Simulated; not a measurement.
GaNH4S: results and run times by method

GaNH4S has 7 atoms, and is taken here as neutral and with spin multiplicity 1. A run at the CCSD(T)/def2-TZVPP level (177 basis functions) needed 22 s, on 2 threads of an Intel Xeon 6975P-C (Granite Rapids). Every run below took under a minute.

Neighbour distances: Ga–S 2.05 Å, Ga–N 2.18 Å, Ga–H 1.55 Å, N–H 1.01 to 1.02 Å. Single points, computed with an electronic-structure code. Each run used 2 threads of an Intel Xeon 6975P-C (Granite Rapids).

Method     Basis                       Energy (hartree)  Correlation energy (hartree)  HOMO–LUMO gap (eV)  Wall time  Notes
LDA        def2-TZVPP (177 functions)  −2375.41478       –                             –                   0.85 s
PBE-D4     def2-TZVPP (177 functions)  −2379.75854       –                             –                   1.6 s
B97M-V     def2-TZVPP (177 functions)  −2379.80881       –                             –                   4.6 s
r²SCAN-D4  def2-TZVPP (177 functions)  −2380.21948       –                             –                   2.9 s
HF         STO-3G (36 functions)       −2350.12350       –                             –                   0.20 s
B3LYP-D4   def2-TZVPP (177 functions)  −2380.36662       –                             –                   2.5 s
PBE0-D4    def2-TZVPP (177 functions)  −2379.83238       –                             5.08                2.6 s
ωB97M-V    def2-TZVPP (177 functions)  −2380.12947       –                             –                   6.0 s
PBE-QIDH   def2-TZVPP (177 functions)  −2379.39839       –                             –                   4.3 s      15 frozen orbitals
MP2        def2-QZVPP (336 functions)  −2378.60088       −0.90873                      –                   14 s       15 frozen orbitals
RPA@PBE    def2-TZVPP (177 functions)  −2378.59807       −1.01490                      –                   3.5 s      15 frozen orbitals
CCSD(T)    def2-TZVPP (177 functions)  −2378.31839       −0.68040                      –                   22 s       15 frozen orbitals

On like hardware and at like settings, PBE-QIDH/def2-TZVPP took about 2.7 times as long as PBE-D4/def2-TZVPP, RPA@PBE/def2-TZVPP about 2.2 times and CCSD(T)/def2-TZVPP about 13 times. No ratio to PBE-D4/def2-TZVPP is drawn for MP2/def2-QZVPP, since the runs differ in settings.

The CCSD(T)/def2-TZVPP run was launched with:
    dft run in.yaml --threads 2 --pin off --events-out ev --progress --plain --max-ram 4352MiB

Each time is the wall time of a single run on a shared host, where other jobs can slow it. The program was a development build of December 2026, and later builds may differ in speed. Unless noted, its times include a search for a lower state from other starts. The results hold for the settings shown, and need not be converged.
